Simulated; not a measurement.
What HF and r²SCAN cost for SnSiS2

SnSiS2 (SMILES [S][Sn]1=[Si]=[S]1) has 4 atoms, and is taken here as neutral and with spin multiplicity 3, which need not be its ground state. A run at the r²SCAN-D4/def2-SVP level (80 basis functions) finished in 3.9 s, on 2 threads of an Arm Neoverse V1. Every run below took under ten seconds.

Neighbour distances: Sn–S 2.41 to 2.75 Å, Sn–Si 2.69 Å, Si–S 2.11 Å. Single points, computed with an electronic-structure code. Settings: unrestricted. Each one ran with 2 threads of an Arm Neoverse V1.

Method     Basis                    Energy (hartree)  Wall time  Notes
r²SCAN-D4  def2-SVP (80 functions)  −1299.85331       3.9 s      no search from other starts; core potential
HF         STO-3G (54 functions)    −7035.21907       9.0 s

No ratio is drawn from the two times, since the runs differ in settings. ⟨S²⟩ of the unrestricted determinant reaches 2.18, against 2.00 for a pure spin state.

The r²SCAN-D4/def2-SVP run was launched with:
    dft run input.yaml --threads 2 --pin off --max-ram 4350MiB --events-out events.jsonl --progress --plain --runs-dir runs

Each time is the wall time of a single run on a shared host, where other jobs can slow it. The program was a development build of December 2026, and later builds may differ in speed. Unless noted, its times include a search for a lower state from other starts. Results belong to these settings; their convergence is not shown here.
